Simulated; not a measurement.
GaGeSiHO at 2 levels of theory: results, times and hardware

GaGeSiHO has 5 atoms, and is taken here as neutral and with spin multiplicity 1. A run at the CCSD(T)/def2-SVP level (101 basis functions) took 12 s, on 1 thread of an Intel Xeon 6975P-C (Granite Rapids). Every run below took under a minute.

Neighbour distances include: Ge–Si 2.39 Å, Ga–Si 2.67 Å, Ge–O 1.87 Å, Ga–O 2.01 Å. Single points, run with an electronic-structure code. Each one ran with 1 thread of an Intel Xeon 6975P-C (Granite Rapids).

Method   Basis                       Energy (hartree)  Correlation energy (hartree)  Wall time  Notes
MP2      def2-TZVPP (183 functions)  −4363.81344       −0.78779                      7.8 s      24 frozen orbitals
CCSD(T)  def2-SVP (101 functions)    −4363.03487       −0.71867                      12 s       24 frozen orbitals

No cost ratio is given, since the runs differ in settings.

The CCSD(T)/def2-SVP run was launched with:
    dft run input.yaml --threads 1 --pin off --max-ram 2610MiB --events-out events.jsonl --progress --plain --runs-dir runs

Each time is the wall time of a single run on a shared host, where other jobs can slow it. The times of the program are those of a development build of December 2026. Unless noted, its times include a search for a lower state from other starts. Results belong to these settings; their convergence is not shown here.
